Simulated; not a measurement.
The cost of calculations on CH5NaOSi2

CH5NaOSi2 has 10 atoms, and is taken here as neutral and with spin multiplicity 1. A run at the r²SCAN-D4/def2-SVP level (104 basis functions) finished in 1.8 s, on 2 threads of an Arm Neoverse V2.

Neighbour distances include: Na–Si 2.63 Å, Si–O 1.55 Å, Si–C 1.88 to 1.93 Å, Na–O 1.93 Å. Single points, computed with an electronic-structure code. Hardware for each run: 2 threads of an Arm Neoverse V2.

Method     Basis                     Energy (hartree)  Wall time  Notes
r²SCAN-D4  def2-SVP (104 functions)  −857.16810        1.8 s      no search from other starts
HF         STO-3G (42 functions)     −845.19109        0.14 s

No cost ratio is given, since the runs differ in settings.

The r²SCAN-D4/def2-SVP run was launched with:
    dft run input.yaml --threads 2 --pin off --max-ram 4350MiB --events-out events.jsonl --progress --plain --runs-dir runs

Times are wall-clock times, each measured once on a host shared with other jobs, which makes it rough. The times of the program are those of a development build of December 2026. Unless noted, its times include a search for a lower state from other starts. Results belong to these settings; their convergence is not shown here.
